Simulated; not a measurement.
What HF and r²SCAN cost for LiAlGeSiH2

LiAlGeSiH2 has 6 atoms, and is taken here as neutral and with spin multiplicity 1. A run at the r²SCAN-D4/def2-SVP level (87 basis functions) took 1.9 s, on 2 threads of an Arm Neoverse V1.

Neighbour distances include: Ge–Si 2.20 Å, Al–Ge 2.47 Å, Al–Si 2.62 Å, Li–Al 2.48 Å. No bond of normal length joins LiAlGeSiH and H, which come within 2.14 Å. Single points, run with an electronic-structure code. Each run used 2 threads of an Arm Neoverse V1.

Method     Basis                    Energy (hartree)  Wall time  Notes
r²SCAN-D4  def2-SVP (87 functions)  −2617.08752       1.9 s      no search from other starts
HF         STO-3G (43 functions)    −2584.68334       0.38 s

No cost ratio is given, since the runs differ in settings.

The r²SCAN-D4/def2-SVP run was launched with:
    dft run input.yaml --threads 2 --pin off --max-ram 4350MiB --events-out events.jsonl --progress --plain --runs-dir runs

Times are wall-clock times, each measured once on a shared host, where other jobs can slow it. The program was a development build of December 2026, and later builds may differ in speed. Unless noted, its times include a search for a lower state from other starts. Results belong to these settings; their convergence is not shown here.
